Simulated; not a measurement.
# What r²SCAN and CCSD(T) cost for SiN2H5F

SiN2H5F (SMILES N=[SiH-]([NH3+])F) has 9 atoms, and is taken here as neutral and with spin multiplicity 1. A run at the CCSD(T)/def2-TZVP level (160 basis functions) took 35 s, on 2 threads of an Arm Neoverse V1.

Neighbour distances: Si–F 1.66 Å, Si–N 1.63 to 1.96 Å, Si–H 1.51 Å, N–H 1.02 to 1.04 Å. Single points, run with an electronic-structure code. Each run used 2 threads of an Arm Neoverse V1.
- PBE0 (def2-TZVPD, 202 functions; also forces): 5.4 s; energy −501.67338 hartree, HOMO–LUMO gap 5.63 eV, dipole 4.84 D
- CCSD(T) (def2-TZVP, 160 functions; 8 frozen orbitals): 35 s; energy −501.19818 hartree, correlation energy −0.85624 hartree

No ratio is drawn from the two times, since the runs differ in settings.

Another geometry was used too. Neighbour distances: Si–F 1.64 Å, Si–N 1.62 to 1.96 Å, Si–H 1.45 Å, N–H 1.01 Å. Single point, computed with an electronic-structure code. Settings: def2-SVP (85 functions); no search from other starts. r²SCAN-D4 took 1.3 s on 2 threads of an Arm Neoverse V1. Result: energy −501.51342 hartree.

The CCSD(T)/def2-TZVP run was launched with `dft run input.yaml --threads 2 --pin off --max-ram 4350MiB --events-out events.jsonl --progress --plain --runs-dir runs`.

Each time is the wall time of a single run on a host shared with other jobs, which makes it rough. The program was a development build of December 2026, and later builds may differ in speed. Unless noted, its times include a search for a lower state from other starts. Results belong to these settings; their convergence is not shown here.
